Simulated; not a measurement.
# CH4AlInO: results and run times by method

CH4AlInO has 8 atoms, and is taken here as neutral and with spin multiplicity 1. A run at the r²SCAN-D4/def2-SVP level (92 basis functions) needed 2.0 s, on 1 thread of an Intel Xeon Platinum 8488C (Sapphire Rapids). Every run below took under ten seconds.

Neighbour distances include: In–O 2.27 Å, In–C 2.38 Å, Al–O 1.70 Å, Al–C 2.26 Å. Single points, computed with an electronic-structure code. Each one ran with 1 thread of an Intel Xeon Platinum 8488C (Sapphire Rapids).
- r²SCAN-D4 (def2-SVP, 92 functions; no search from other starts; core potential): 2.0 s; energy −548.11163 hartree, HOMO–LUMO gap 3.57 eV
- HF (STO-3G, 50 functions): 0.72 s; energy −6035.43232 hartree

No cost ratio is given, since the runs differ in settings.

The r²SCAN-D4/def2-SVP run was launched with `dft run input.yaml --threads 1 --pin off --max-ram 2610MiB --events-out events.jsonl --progress --plain --runs-dir runs`.

Each time is the wall time of a single run on a shared host, where other jobs can slow it. The times of the program are those of a development build of December 2026. Unless noted, its times include a search for a lower state from other starts. The results hold for the settings shown, and need not be converged.
